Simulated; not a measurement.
Timings for C6H7BSe: r²SCAN, CCSD(T) and more

C6H7BSe (SMILES Bc1[se]ccc1C=C) has 15 atoms, and is taken here as neutral and with spin multiplicity 1. A run at the CCSD(T)/def2-SVP level (165 basis functions) needed 2.7 min, on 2 threads of an Arm Neoverse V2. Every run below took under five minutes.

Neighbour distances include: C–Se 1.85 to 1.89 Å, C–C 1.34 to 1.46 Å, B–C 1.52 Å, C–H 1.09 Å. Single points, computed with an electronic-structure code. Each one ran with 2 threads of an Arm Neoverse V2.

Method   Basis                       Energy (hartree)  Correlation energy (hartree)  Wall time  Notes
MP2      def2-TZVPP (363 functions)  −2657.17851       −1.32980                      38 s       16 frozen orbitals
CCSD(T)  def2-SVP (165 functions)    −2656.47563       −1.20529                      2.7 min    16 frozen orbitals

No cost ratio is given, since the runs differ in settings.

Another geometry was used too. Neighbour distances include: C–Se 1.85 to 1.89 Å, C–C 1.33 to 1.45 Å, B–C 1.52 Å, C–H 1.08 Å. Single point, computed with an electronic-structure code. Settings: def2-SVP (165 functions); no search from other starts. r²SCAN-D4 took 5.7 s on 2 threads of an Arm Neoverse V2. Result: energy −2658.56054 hartree, HOMO–LUMO gap 3.23 eV.

The CCSD(T)/def2-SVP run was launched with:
    dft run input.yaml --threads 2 --pin off --max-ram 5220MiB --events-out events.jsonl --progress --plain --runs-dir runs

Each time is the wall time of a single run on a host shared with other jobs, which makes it rough. The program was a development build of December 2026, and later builds may differ in speed. Unless noted, its times include a search for a lower state from other starts. The results hold for the settings shown, and need not be converged.
